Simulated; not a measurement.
# What HF and r²SCAN cost for C3H2MgO

C3H2MgO (SMILES C=[C]1[Mg][C]1=O) has 7 atoms, and is taken here as neutral and with spin multiplicity 1. A run at the r²SCAN-D4/def2-SVP level (84 basis functions) needed 1.5 s, on 1 thread of an Intel Xeon Platinum 8488C (Sapphire Rapids). Every run below took under ten seconds.

Neighbour distances: Mg–C 2.18 to 2.47 Å, C–O 1.20 Å, C–C 1.29 to 1.34 Å, C–H 1.08 Å. Single points, computed with an electronic-structure code. Hardware for each run: 1 thread of an Intel Xeon Platinum 8488C (Sapphire Rapids).
- r²SCAN-D4 (def2-SVP, 84 functions; no search from other starts): 1.5 s; energy −390.36209 hartree
- HF (STO-3G, 31 functions): 1.2 s; energy −384.08025 hartree

No ratio is drawn from the two times, since the runs differ in settings.

The r²SCAN-D4/def2-SVP run was launched with `dft run input.yaml --threads 1 --pin off --max-ram 2610MiB --events-out events.jsonl --progress --plain --runs-dir runs`.

Each time is the wall time of a single run on a host shared with other jobs, which makes it rough. The program was a development build of December 2026, and later builds may differ in speed. Unless noted, its times include a search for a lower state from other starts. Results belong to these settings; their convergence is not shown here.
